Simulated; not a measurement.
# Timings for C2H7O: PBE, CCSD(T) and more

C2H7O has 10 atoms, and is taken here with a charge of +1 and with spin multiplicity 1. A run at the CCSD(T)/def2-TZVPP level (191 basis functions) needed 42 s, on 2 threads of an Arm Neoverse V2.

Neighbour distances: C–O 1.25 Å, O–H 0.98 Å, C–H 1.09 to 1.11 Å. No bond of normal length joins CH4 and CH3O, which come within 2.07 Å. Single points, computed with an electronic-structure code. Settings: def2-TZVPP (191 functions). Each run used 2 threads of an Arm Neoverse V2.
- PBE-D4: 1.4 s; energy −155.17883 hartree
- r²SCAN-D4: 2.5 s; energy −155.28223 hartree
- B3LYP-D4: 2.0 s; energy −155.38825 hartree
- PBE0-D4: 1.9 s; energy −155.19037 hartree, HOMO–LUMO gap 6.66 eV
- ωB97M-V: 6.5 s; energy −155.28995 hartree
- CCSD(T) (3 frozen orbitals): 42 s; energy −155.06665 hartree, correlation energy −0.64021 hartree

At the same numerical settings on the same kind of machine, r²SCAN-D4 took about 1.7 times as long as PBE-D4, ωB97M-V about 4.5 times and CCSD(T) about 29 times.

The CCSD(T) run was launched with `dft run in.yaml --threads 2 --pin off --events-out ev --progress --plain --max-ram 4352MiB`.

Each time is the wall time of a single run on a shared host, where other jobs can slow it. The program was a development build of December 2026, and later builds may differ in speed. Unless noted, its times include a search for a lower state from other starts. The results hold for the settings shown, and need not be converged.
